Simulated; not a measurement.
# CBF2O: results and run times by method

CBF2O has 5 atoms, and is taken here as neutral and with spin multiplicity 2. A run at the r²SCAN-D4/def2-SVP level (70 basis functions) needed 2.2 s, on 1 thread of an Arm Neoverse V1. Every run below took under ten seconds.

Neighbour distances: C–O 1.13 Å, B–F 1.32 Å. No bond of normal length joins CO and BF2, which come within 3.10 Å. Single points, computed with an electronic-structure code. Settings: unrestricted. Each one ran with 1 thread of an Arm Neoverse V1.
- r²SCAN-D4 (def2-SVP, 70 functions; no search from other starts): 2.2 s; energy −337.45776 hartree
- HF (STO-3G, 25 functions): 0.16 s; energy −331.70229 hartree

No cost ratio is given, since the runs differ in settings.

The r²SCAN-D4/def2-SVP run was launched with `dft run input.yaml --threads 1 --pin off --max-ram 2610MiB --events-out events.jsonl --progress --plain --runs-dir runs`.

Each time is the wall time of a single run on a shared host, where other jobs can slow it. The times of the program are those of a development build of December 2026. Unless noted, its times include a search for a lower state from other starts. Results belong to these settings; their convergence is not shown here.
